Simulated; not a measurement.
# In4SbAs3: results and run times by method

The system is a periodic cell of composition In4SbAs3. A run at the HSE06 level (64 atoms, 1×1×1 shifted k mesh) finished in 83 s, on one NVIDIA GB300 GPU and 8 threads of an Arm Neoverse V2.

Cell: 64 atoms, space group P1, edges of 12.386 Å, angles of 90°, 29.69 Å³ per atom. Single point with forces, populations and analysis of states, computed with an electronic-structure code. Settings: plane waves to 420 eV with PAW; a 1×1×1 shifted k mesh; no spin polarisation; symmetry off. HSE06 took 83 s on one NVIDIA GB300 GPU and 8 threads of an Arm Neoverse V2. Result: largest force 0.039 eV/Å.

At one k point in this cell, the results of HSE06 may be off.

Starting cell: 64 atoms, space group P1, edges of 12.391 Å, angles of 90°, 29.73 Å³ per atom. Relaxation of the atoms and part of the cell, computed with an electronic-structure code. Further output: populations. Settings: plane waves to 420 eV with PAW; a 1×1×1 shifted k mesh; no spin polarisation; symmetry off. PBEsol took 11 s on one NVIDIA GB300 GPU and 8 threads of an Arm Neoverse V2. Result: relaxed volume 29.69 Å³/atom, gap 0.74 eV.

The HSE06 run was launched with `dft run in.yaml --threads 8 --pin off --max-ram 118750MiB --runs-dir r --events-out ev --progress --plain --backend cuda --devices 0,`.

Each time is the wall time of a single run on a shared host, where other jobs can slow it. Other jobs may have used the GPU too. The program was a development build of December 2026, and later builds may differ in speed. Gaps are read on the k mesh, which can miss the band edges. Results belong to these settings; their convergence is not shown here.
